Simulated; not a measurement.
# The cost of calculations on CH4BO

CH4BO (SMILES C[B]O) has 7 atoms, and is taken here as neutral and with spin multiplicity 2. A run at the CCSD(T)/def2-TZVP level (117 basis functions) took 85 s, on 1 thread of an AMD EPYC (Zen 3). Every run below took under five minutes.

Neighbour distances at the start: B–O 1.44 Å, B–C 1.53 Å, O–H 0.99 Å, C–H 1.05 to 1.16 Å. Geometry optimisations, computed with an electronic-structure code. Settings: unrestricted.
- PBE-D4 (6-31G*, 53 functions): 14 s on 1 thread of an Intel Xeon 6975P-C (Granite Rapids); energy −140.37728 hartree, dipole 0.87 D
- BHLYP-D4 (def2-SVP, 62 functions): 46 s on 1 thread of an Arm Neoverse N1; energy −140.39099 hartree, dipole 0.86 D

No cost ratio is given, since the runs differ in hardware and settings.

Another geometry was used too. Neighbour distances: B–O 1.33 Å, B–C 1.57 Å, O–H 0.98 Å, C–H 1.10 to 1.11 Å. Single point, computed with an electronic-structure code. Settings: def2-TZVP (117 functions); unrestricted. CCSD(T) (3 frozen orbitals) took 85 s on 1 thread of an AMD EPYC (Zen 3). Result: energy −140.32243 hartree, correlation energy −0.52669 hartree.

Another geometry was used too. Neighbour distances: B–O 1.32 Å, B–C 1.60 Å, O–H 0.97 Å, C–H 1.09 Å. Single point, run with an electronic-structure code. Settings: def2-SVP (62 functions); unrestricted; no search from other starts. r²SCAN-D4 took 4.5 s on 1 thread of an AMD EPYC (Zen 3). Result: energy −140.37818 hartree.

The CCSD(T)/def2-TZVP run was launched with `dft run input.yaml --threads 1 --pin off --max-ram 2610MiB --events-out events.jsonl --progress --plain --runs-dir runs`.

Times are wall-clock times, each measured once on a host shared with other jobs, which makes it rough. The program was a development build of December 2026, and later builds may differ in speed. Unless noted, its times include a search for a lower state from other starts. Results belong to these settings; their convergence is not shown here.
